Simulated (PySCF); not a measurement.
# How long does PBE0 take for CH7N3Si?

CH7N3Si (SMILES C=N[SiH](N)N) has 12 atoms, and is taken here as neutral and with spin multiplicity 1. An NMR calculation at the PBE0/pcSseg-1 level (127 basis functions) finished in 6.6 s in PySCF, on 1 thread of an Arm Neoverse V2. Every run below took under a minute.

Neighbour distances include: Si–N 1.72 to 1.76 Å, C–N 1.26 Å, Si–H 1.49 Å, N–H 1.01 Å. NMR calculations, run with PySCF 2.14.0 (with in-house routines). Settings: density fitting. Hardware for each run: 1 thread of an Arm Neoverse V2.
- PBE0 (pcSseg-1, 127 functions; continuum solvent, dimethylsulfoxide): 6.6 s; mean C shielding 6.3 ppm, mean H shielding 27.58 ppm, HOMO–LUMO gap 6.28 eV
- WP04 (pcSseg-2, 285 functions): 24 s; mean C shielding −0.6 ppm, mean H shielding 28.28 ppm, HOMO–LUMO gap 5.12 eV

No cost ratio is given, since the runs differ in settings.

Times are wall-clock times, each measured once on a host shared with other jobs, which makes it rough. Results belong to these settings; their convergence is not shown here.
